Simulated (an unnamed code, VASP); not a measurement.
# What PBE and r²SCAN cost for Be2Nb

The system is a crystal of composition Be2Nb. A run at the r²SCAN level (6 atoms, 4×4×4 k mesh) needed 2.3 min in VASP, with 1 MPI rank on an Intel Xeon Platinum 8259CL (Cascade Lake).

Starting cell: 6 atoms, space group Fd-3m, edges of 4.631 Å, angles of 60°, 11.70 Å³ per atom. Relaxation of cell and atoms, run with the unnamed code. Further output: fields on a grid. Settings: plane waves to 420 eV with PAW; a 10×10×10 k mesh; no spin polarisation; PBE. Result: relaxed volume 11.60 Å³/atom, no gap.

Cell: 6 atoms, space group Fd-3m, edges of 4.631 Å, angles of 60°, 11.70 Å³ per atom. Single point with fields on a grid, computed with VASP 6.6.1. Settings: plane waves to 660 eV with PAW (Be, Nb_sv); a 4×4×4 k mesh; no spin polarisation. r²SCAN took 2.3 min with 1 MPI rank on an Intel Xeon Platinum 8259CL (Cascade Lake). Result: no gap, pressure −1.6 GPa.

The time of r²SCAN includes a first step with PBE, which took 38 s.

Each step of the r²SCAN run was launched with `mpirun -np 1 vasp_std > vasp.out`.

Each time is the wall time of a single run on a host shared with other jobs, which makes it rough. The unnamed code was a development build of December 2026. Results belong to these settings; their convergence is not shown here.
